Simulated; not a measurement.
# The cost of calculations on LaSn31O63

The system is a supercell of composition LaSn31O63 with a charge of +1 per cell. A run at the HSE06 level (95 atoms, 1×1×1 k mesh) finished in 21 s, on one NVIDIA H100 GPU and 4 threads of an AMD EPYC 7R13 (Zen 3), building on an earlier run. Every run below took under a minute.

Cell: 95 atoms, edges of 11.626, 11.626 and 13.654 Å, angles of 54°, 54° and 71.9°, 12.71 Å³ per atom. Single points with forces, computed with an electronic-structure code. Settings: a 1×1×1 k mesh; no spin polarisation. Hardware for each run: one NVIDIA H100 GPU and 4 threads of an AMD EPYC 7R13 (Zen 3).
- PBE (plane waves to 420 eV with PAW (an earlier set); started from an earlier run): 2.9 s; gap 0.66 eV, largest force 0.017 eV/Å
- r²SCAN (plane waves to 500 eV with PAW (an earlier set)): 4.3 s; gap 1.25 eV, largest force 0.417 eV/Å
- HSE06 (plane waves to 420 eV with PAW (an earlier set); started from an earlier run; also populations and analysis of states): 21 s; gap 2.30 eV, largest force 0.488 eV/Å

No ratio to PBE is drawn for r²SCAN or HSE06, since the runs differ in settings. From PBE to HSE06 the gap goes from 0.66 to 2.30 eV.

Times are wall-clock times, each measured once on a shared host, where other jobs can slow it. Other jobs may have used the GPU too. The program was a development build of December 2026, and later builds may differ in speed. Gaps lie between the cell's highest filled and lowest empty level on the k mesh. The results hold for the settings shown, and need not be converged.
